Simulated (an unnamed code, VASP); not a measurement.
# SnGeI6 at 2 levels of theory: results, times and hardware

The system is a crystal of composition SnGeI6. A relaxation of cell and atoms at the r²SCAN+rVV10 level (8 atoms, 4×4×4 k mesh) needed 52 s in the unnamed code, on 4 threads of an Arm Neoverse V2.

Starting cell: 8 atoms, space group Fm-3m, edges of 8.185 Å, angles of 60°, 48.46 Å³ per atom. Relaxation of cell and atoms, computed with the unnamed code. Further output: fields on a grid. Settings: plane waves to 500 eV with PAW; a 4×4×4 k mesh; no spin polarisation. r²SCAN+rVV10 took 52 s on 4 threads of an Arm Neoverse V2. Result: relaxed volume 48.75 Å³/atom, no gap.

The cell is the same as at the start above. Single point with forces and stress, computed with VASP 6.6.1. Settings: plane waves to 500 eV with PAW (Ge_d, I, Sn_d); a 4×4×4 k mesh; no spin polarisation. PBEsol with 1 MPI rank on an AMD EPYC (Zen 5). Result: no gap, pressure −0.1 GPa.

The r²SCAN+rVV10 run was launched with `dft run input.yaml --threads 4 --pin off --max-ram 4608MiB --backend cpu --events-out ev --progress --plain --runs-dir out`.

Times are wall-clock times, each measured once on a shared host, where other jobs can slow it. The times of the unnamed code are those of a development build of December 2026. Results belong to these settings; their convergence is not shown here.
